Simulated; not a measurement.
C5HBCl2F6O2 at 11 levels of theory: results, times and hardware

C5HBCl2F6O2 (SMILES FC(F)(F)C1=CC(C(F)(F)F)=[O+][B-](Cl)(Cl)O1) has 17 atoms, and is taken here as neutral and with spin multiplicity 1. A run at the CCSD(T)/def2-TZVPP level (532 basis functions) needed 93 s, on one NVIDIA H100 GPU and 11 threads of an AMD EPYC 7R13 (Zen 3).

Neighbour distances include: B–Cl 1.79 to 1.81 Å, C–F 1.33 Å, C–O 1.27 Å, B–O 1.52 Å. Single points, run with an electronic-structure code. Hardware for each run: one NVIDIA H100 GPU and 11 threads of an AMD EPYC 7R13 (Zen 3).

Method     Basis                       Energy (hartree)  Correlation energy (hartree)  HOMO–LUMO gap (eV)  Dipole (D)  Wall time  Notes
LDA        def2-TZVPP (532 functions)  −1876.72016       –                             2.18                –           2.0 s
BLYP-D4    def2-TZVPP (532 functions)  −1886.37240       –                             2.27                –           1.9 s
B97M-V     def2-TZVPP (532 functions)  −1886.00642       –                             2.84                –           2.8 s
r²SCAN-D4  def2-TZVPP (532 functions)  −1885.99950       –                             2.65                4.33        2.5 s      also forces
HSE06-D4   def2-TZVPP (532 functions)  −1885.15872       –                             3.60                –           2.3 s
PBE0-D4    def2-TZVPP (532 functions)  −1885.21597       –                             4.38                –           2.2 s
ωB97X-V    def2-TZVPP (532 functions)  −1886.03547       –                             8.92                –           2.9 s
PBE-QIDH   def2-TZVPP (532 functions)  −1884.90068       –                             –                   –           3.3 s      24 frozen orbitals
MP2        def2-QZVPP (968 functions)  −1884.05476       −3.45433                      –                   –           6.0 s      24 frozen orbitals
RPA@PBE    def2-TZVPP (532 functions)  −1885.14464       −4.81589                      –                   –           3.5 s      24 frozen orbitals
CCSD(T)    def2-TZVPP (532 functions)  −1883.87316       −3.33840                      –                   –           93 s       24 frozen orbitals

No ratio to LDA/def2-TZVPP is drawn for the higher levels, because of different settings or a GPU on a shared host.

The CCSD(T)/def2-TZVPP run was launched with:
    dft run in.yaml --threads 11 --pin off --events-out ev --progress --plain --max-ram 110592MiB --backend cuda --devices 0, --max-vram 75GiB

Each time is the wall time of a single run on a shared host, where other jobs can slow it. The times of the program are those of a development build of December 2026. Unless noted, its times include a search for a lower state from other starts. The results hold for the settings shown, and need not be converged.
